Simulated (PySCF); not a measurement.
# What PBE and PBE0 cost for C7H16N2Si

C7H16N2Si (SMILES C=CCN(N=CC)[SiH](C)C) has 26 atoms, and is taken here as neutral and with spin multiplicity 1. An NMR calculation at the PBE0/pcSseg-1 level (257 basis functions) took 60 s in PySCF, on 1 thread of an Arm Neoverse V2.

Neighbour distances include: Si–N 1.78 Å, Si–C 1.88 Å, N–N 1.37 Å, C–N 1.28 to 1.46 Å. NMR calculations, computed with PySCF 2.14.0 (with in-house routines). Settings: pcSseg-1 (257 functions); density fitting. Hardware for each run: 1 thread of an Arm Neoverse V2.

| Method | Mean C shielding (ppm) | Mean H shielding (ppm) | HOMO–LUMO gap (eV) | Wall time | Notes |
| --- | --- | --- | --- | --- | --- |
| PBE | 110.6 | 28.47 | 3.81 | 75 s |  |
| PBE0 | 114.0 | 28.47 | 6.07 | 60 s | continuum solvent, dimethylsulfoxide |

No ratio is drawn from the two times, since the runs differ in settings.

Times are wall-clock times, each measured once on a host shared with other jobs, which makes it rough. Results belong to these settings; their convergence is not shown here.
